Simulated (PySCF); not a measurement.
# How long does PBE0 take for C7H4FNO?

C7H4FNO (SMILES O=C=Nc1ccccc1F) has 14 atoms, and is taken here as neutral and with spin multiplicity 1. An NMR calculation at the PBE0/pcSseg-2 level (416 basis functions) took 3.8 min in PySCF, on 2 threads of an Intel Xeon at 2.5 GHz. Every run below took under five minutes.

Neighbour distances include: C–F 1.34 Å, C–O 1.16 Å, C–N 1.20 to 1.38 Å, C–C 1.38 to 1.39 Å. NMR calculations, run with PySCF 2.14.0 (with in-house routines). Settings: pcSseg-2 (416 functions); density fitting. Hardware for each run: 2 threads of an Intel Xeon at 2.5 GHz.
- KT3: 3.9 min; mean C shielding 55.6 ppm, mean H shielding 24.55 ppm, HOMO–LUMO gap 4.33 eV
- B97-2: 2.9 min; mean C shielding 49.5 ppm, mean H shielding 24.32 ppm, HOMO–LUMO gap 5.86 eV
- PBE0 (also field gradients): 3.8 min; mean C shielding 47.5 ppm, mean H shielding 24.14 ppm, HOMO–LUMO gap 6.13 eV
- ωB97X-D: 4.0 min; mean C shielding 45.9 ppm, mean H shielding 24.22 ppm, HOMO–LUMO gap 9.54 eV

On like hardware and at like settings, ωB97X-D took about as long as KT3. No ratio to KT3 is drawn for PBE0, since the runs differ in settings.

Each time is the wall time of a single run on a host shared with other jobs, which makes it rough. The results hold for the settings shown, and need not be converged.
